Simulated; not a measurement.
# How long does r²SCAN take for C4H6F4O?

C4H6F4O (SMILES FCOCCC(F)(F)F) has 15 atoms, and is taken here as neutral and with spin multiplicity 1. A run at the r²SCAN-D4/def2-SVP level (156 basis functions) finished in 2.3 s, on 4 threads of an Arm Neoverse V1. Every run below took under ten seconds.

Neighbour distances: C–F 1.33 to 1.38 Å, C–O 1.36 to 1.41 Å, C–C 1.52 to 1.53 Å, C–H 1.09 to 1.10 Å. Single points, run with an electronic-structure code. Each one ran with 4 threads of an Arm Neoverse V1.

| Method | Basis | Energy (hartree) | Wall time | Notes |
| --- | --- | --- | --- | --- |
| r²SCAN-D4 | def2-SVP (156 functions) | −629.86264 | 2.3 s | no search from other starts |
| HF | STO-3G (51 functions) | −619.12455 | 0.24 s |  |

No cost ratio is given, since the runs differ in settings.

The r²SCAN-D4/def2-SVP run was launched with `dft run input.yaml --threads 4 --pin off --max-ram 7830MiB --events-out events.jsonl --progress --plain --runs-dir runs`.

Each time is the wall time of a single run on a host shared with other jobs, which makes it rough. The times of the program are those of a development build of December 2026. Unless noted, its times include a search for a lower state from other starts. Results belong to these settings; their convergence is not shown here.
